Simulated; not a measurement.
# What HF and r²SCAN cost for SnGeH3ClF

SnGeH3ClF has 7 atoms, and is taken here as neutral and with spin multiplicity 2. A run at the r²SCAN-D4/def2-SVP level (105 basis functions) finished in 6.0 s, on 2 threads of an Arm Neoverse V2.

Neighbour distances: Sn–Cl 2.55 Å, Ge–Cl 2.36 Å, Ge–F 1.83 Å, Sn–H 1.83 Å. No bond of normal length joins SnGeHClF, H and H, which come within 1.11 Å. Single points, run with an electronic-structure code. Settings: unrestricted. Each run used 2 threads of an Arm Neoverse V2.

| Method | Basis | Energy (hartree) | Wall time | Notes |
| --- | --- | --- | --- | --- |
| r²SCAN-D4 | def2-SVP (105 functions) | −2852.66964 | 6.0 s | no search from other starts; core potential |
| HF | STO-3G (62 functions) | −8569.29729 | 1.9 s |  |

No cost ratio is given, since the runs differ in settings.

The r²SCAN-D4/def2-SVP run was launched with `dft run input.yaml --threads 2 --pin off --max-ram 4350MiB --events-out events.jsonl --progress --plain --runs-dir runs`.

Each time is the wall time of a single run on a host shared with other jobs, which makes it rough. The program was a development build of December 2026, and later builds may differ in speed. Unless noted, its times include a search for a lower state from other starts. The results hold for the settings shown, and need not be converged.
